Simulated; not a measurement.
# Timings for C2H4F3LiSi: HF and r²SCAN

C2H4F3LiSi has 11 atoms, and is taken here as neutral and with spin multiplicity 1. A run at the r²SCAN-D4/def2-SVP level (117 basis functions) took 2.9 s, on 2 threads of an Arm Neoverse V1.

Neighbour distances include: Si–F 1.61 Å, Si–C 1.85 to 1.86 Å, Li–Si 2.86 Å, C–F 1.34 Å. No bond of normal length joins C2H2F3LiSi, H and H, which come within 0.80 Å. Single points, run with an electronic-structure code. Hardware for each run: 2 threads of an Arm Neoverse V1.

| Method | Basis | Energy (hartree) | Wall time | Notes |
| --- | --- | --- | --- | --- |
| r²SCAN-D4 | def2-SVP (117 functions) | −674.56511 | 2.9 s | no search from other starts |
| HF | STO-3G (43 functions) | −664.08075 | 0.40 s |  |

No cost ratio is given, since the runs differ in settings.

The r²SCAN-D4/def2-SVP run was launched with `dft run input.yaml --threads 2 --pin off --max-ram 4350MiB --events-out events.jsonl --progress --plain --runs-dir runs`.

Times are wall-clock times, each measured once on a host shared with other jobs, which makes it rough. The program was a development build of December 2026, and later builds may differ in speed. Unless noted, its times include a search for a lower state from other starts. The results hold for the settings shown, and need not be converged.
